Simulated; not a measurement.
# Ga4As3P at 4 levels of theory: results, times and hardware

The system is a crystal of composition Ga4As3P. A run at the HSE06 level (8 atoms, 6×6×2 k mesh) finished in 3.4 min, on 4 threads of an Arm Neoverse V2.

Cell: 8 atoms, space group P3m1, edges of 3.957, 3.957 and 13.042 Å, angles of 90°, 90° and 120°, 22.10 Å³ per atom. Single points with forces, stress and bands on a path, run with an electronic-structure code. Settings: no spin polarisation. Each one ran with 4 threads of an Arm Neoverse V2.

| Method | Basis | k mesh | Gap (eV) | Pressure (GPa) | Largest force (eV/Å) | Wall time |
| --- | --- | --- | --- | --- | --- | --- |
| PBE | PAW, 420 eV | 12×12×2 | 0.70 | 2.7 | 0.055 | 20 s |
| r²SCAN | PAW, 500 eV | 12×12×2 | 1.10 | 0.0 | 0.003 | 20 s |
| HSE06 | PAW, 420 eV | 6×6×2 | 1.47 | 0.6 | 0.019 | 3.4 min |
| PBE0 | PAW, 420 eV | 6×6×2 | 2.10 | 0.4 | 0.017 | 3.3 min |

No ratio to PBE is drawn for r²SCAN, HSE06 or PBE0, since the runs differ in settings.

Starting cell: 8 atoms, space group P3m1, edges of 4.007, 4.007 and 13.210 Å, angles of 90°, 90° and 120°, 22.96 Å³ per atom. Relaxation of cell and atoms, run with an electronic-structure code. Further output: fields on a grid. Settings: plane waves to 500 eV with PAW; a 6×6×2 k mesh; no spin polarisation. r²SCAN took 34 s on 4 threads of an Arm Neoverse V2. Result: relaxed volume 22.10 Å³/atom, gap 1.10 eV.

The HSE06 run was launched with `dft run input.yaml --threads 4 --pin off --max-ram 6451MiB --backend cpu --events-out ev --progress --plain --runs-dir out`.

Times are wall-clock times, each measured once on a host shared with other jobs, which makes it rough. The program was a development build of December 2026, and later builds may differ in speed. Gaps are read on the k mesh, which can miss the band edges. The results hold for the settings shown, and need not be converged.
